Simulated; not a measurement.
# What PBE and CCSD(T) cost for B2HO

B2HO has 4 atoms, and is taken here as neutral and with spin multiplicity 2. A run at the CCSD(T)/def2-TZVPP level (107 basis functions) finished in 5.0 s, on 2 threads of an Arm Neoverse V2. Every run below took under ten seconds.

Neighbour distances: B–O 1.30 to 1.34 Å, B–H 1.20 Å. Single points, run with an electronic-structure code. Settings: def2-TZVPP (107 functions); unrestricted. Each one ran with 2 threads of an Arm Neoverse V2.

| Method | Energy (hartree) | Correlation energy (hartree) | Wall time | Notes |
| --- | --- | --- | --- | --- |
| PBE-D4 | −125.31479 | – | 1.2 s |  |
| r²SCAN-D4 | −125.40798 | – | 3.4 s |  |
| B3LYP-D4 | −125.49575 | – | 1.2 s |  |
| PBE0-D4 | −125.32514 | – | 1.3 s |  |
| ωB97M-V | −125.44064 | – | 3.5 s |  |
| CCSD(T) | −125.21613 | −0.40519 | 5.0 s | 3 frozen orbitals |

No ratio to PBE-D4 is drawn for the higher levels, because of different settings or searches for a lower state.

The CCSD(T) run was launched with `dft run in.yaml --threads 2 --pin off --events-out ev --progress --plain --max-ram 4352MiB`.

Times are wall-clock times, each measured once on a host shared with other jobs, which makes it rough. The times of the program are those of a development build of December 2026. Unless noted, its times include a search for a lower state from other starts. The results hold for the settings shown, and need not be converged.
